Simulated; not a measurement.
# What PBE and CCSD(T) cost for WSiH3O4F5

WSiH3O4F5 has 14 atoms, and is taken here as neutral and with spin multiplicity 1. A run at the CCSD(T)/def2-TZVPP level finished in 1.7 min, on one NVIDIA H100 GPU and 2 threads of an AMD EPYC 7R13 (Zen 3). Every run below took under five minutes.

Neighbour distances: W–F 1.84 to 1.88 Å, W–O 1.82 Å, Si–O 1.63 to 1.71 Å, O–H 0.96 to 0.97 Å. Single points, computed with an electronic-structure code. Settings: def2-TZVPP; core potential.

| Method | Energy (hartree) | Dipole (D) | Wall time | Hardware | Notes |
| --- | --- | --- | --- | --- | --- |
| LDA | −1152.90664 | 3.09 | 3.5 s | 8 threads, Arm Neoverse V2 | also forces |
| PBE-D4 | −1158.55998 | 3.07 | 5.5 s | 8 threads, Arm Neoverse V2 | also forces |
| B97M-V | −1159.08701 | 3.09 | 19 s | 8 threads, Arm Neoverse V2 | also forces |
| r²SCAN-D4 | −1159.11695 | 3.08 | 10 s | 8 threads, Arm Neoverse V2 | also forces |
| B3LYP-D4 | −1159.47868 | 3.09 | 13 s | 8 threads, Arm Neoverse V2 | also forces |
| PBE0-D4 | −1158.49540 | 3.10 | 13 s | 8 threads, Arm Neoverse V2 | also forces |
| ωB97M-V | −1159.11110 | 3.00 | 27 s | 8 threads, Arm Neoverse V2 | also forces |
| PBE-QIDH | −1158.19210 | – | 20 s | 8 threads, Arm Neoverse V2 |  |
| MP2 | −1157.36487 | – | 14 s | 8 threads, Arm Neoverse V2 |  |
| CCSD(T) | −1157.43030 | – | 1.7 min | 1 × NVIDIA H100 + 2 threads, AMD EPYC 7R13 (Zen 3) |  |

At the same numerical settings on the same kind of machine, r²SCAN-D4 took about 1.9 times as long as PBE-D4, and ωB97M-V about 5.0 times. No ratio to PBE-D4 is drawn for PBE-QIDH, MP2 or CCSD(T), since the runs differ in hardware or settings.

The MP2 run was launched with `dft run input.yaml --threads 8 --pin off --max-ram 18432MiB --backend cpu --events-out ev --progress --plain --runs-dir out`.

Each time is the wall time of a single run on a shared host, where other jobs can slow it. Other jobs may have used the GPU too. The times of the program are those of a development build of December 2026. Unless noted, its times include a search for a lower state from other starts. The results hold for the settings shown, and need not be converged.
